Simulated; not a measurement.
# What PBE and MP2 cost for C8H19O3P

C8H19O3P (SMILES CCCCCCCCP(=O)(O)O) has 31 atoms, and is taken here as neutral and with spin multiplicity 1. A run at the MP2/def2-SVP level (267 basis functions) needed 11 s, on 4 threads of an Arm Neoverse V2, building on an earlier run.

Neighbour distances include: P–O 1.50 to 1.65 Å, C–P 1.81 Å, C–C 1.53 to 1.54 Å, O–H 0.98 Å. Single points, computed with an electronic-structure code. Settings: no search from other starts. Hardware for each run: 4 threads of an Arm Neoverse V2.

| Method | Basis | Energy (hartree) | Correlation energy (hartree) | HOMO–LUMO gap (eV) | Dipole (D) | Wall time | Notes |
| --- | --- | --- | --- | --- | --- | --- | --- |
| PBE-D4 | def2-SVP (267 functions) | −882.08474 | – | 6.53 | – | 5.5 s | started from an earlier run |
| r²SCAN-D4 | def2-TZVP (492 functions) | −883.34083 | – | 7.36 | – | 20 s | started from an earlier run |
| HF | def2-mTZVPP (346 functions) | −879.61904 | – | – | 2.00 | 15 s | also forces |
| B3LYP-D4 | 6-31G (150 functions) | −883.16492 | – | 8.40 | – | 4.5 s |  |
| PBE0-D4 | def2-SVP (267 functions) | −882.17598 | – | 9.14 | – | 11 s | started from an earlier run |
| ωB97M-V | def2-TZVP (492 functions) | −883.40023 | – | – | – | 51 s |  |
| MP2 | def2-SVP (267 functions) | −880.73915 | −1.83351 | – | – | 11 s | 16 frozen orbitals; started from an earlier run |

No ratio to PBE-D4/def2-SVP is drawn for the higher levels, because of different settings or a start from an earlier run.

The MP2/def2-SVP run was launched with `dft run in.yaml --threads 4 --pin off --events-out ev --progress --plain --max-ram 6963MiB`.

Each time is the wall time of a single run on a shared host, where other jobs can slow it. The times of the program are those of a development build of December 2026. Results belong to these settings; their convergence is not shown here.
